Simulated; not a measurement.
# What r²SCAN and CCSD(T) cost for B2SiH2OF

B2SiH2OF (SMILES O=B[SiH]BF) has 7 atoms, and is taken here as neutral and with spin multiplicity 2. A run at the CCSD(T)/def2-SVP level (84 basis functions) finished in 40 s, on 1 thread of an Arm Neoverse N1. Every run below took under a minute.

Neighbour distances include: B–Si 1.96 to 1.99 Å, B–F 1.33 Å, B–O 1.21 Å, Si–H 1.48 Å. Single points, run with an electronic-structure code. Settings: unrestricted. Each one ran with 1 thread of an Arm Neoverse N1.

| Method | Basis | Energy (hartree) | Correlation energy (hartree) | Wall time | Notes |
| --- | --- | --- | --- | --- | --- |
| MP2 | def2-TZVPP (194 functions) | −514.68885 | −0.76112 | 18 s | 9 frozen orbitals |
| CCSD(T) | def2-SVP (84 functions) | −514.20806 | −0.65313 | 40 s | 9 frozen orbitals |

No cost ratio is given, since the runs differ in settings.

Another geometry was used too. Neighbour distances include: B–Si 1.91 to 1.93 Å, B–F 1.34 Å, B–O 1.19 Å, Si–H 1.48 Å. Single point, computed with an electronic-structure code. Settings: def2-SVP (84 functions); unrestricted; no search from other starts. r²SCAN-D4 took 4.5 s on 1 thread of an Arm Neoverse V2. Result: energy −515.10196 hartree.

The CCSD(T)/def2-SVP run was launched with `dft run input.yaml --threads 1 --pin off --max-ram 2610MiB --events-out events.jsonl --progress --plain --runs-dir runs`.

Times are wall-clock times, each measured once on a host shared with other jobs, which makes it rough. The program was a development build of December 2026, and later builds may differ in speed. Unless noted, its times include a search for a lower state from other starts. Results belong to these settings; their convergence is not shown here.
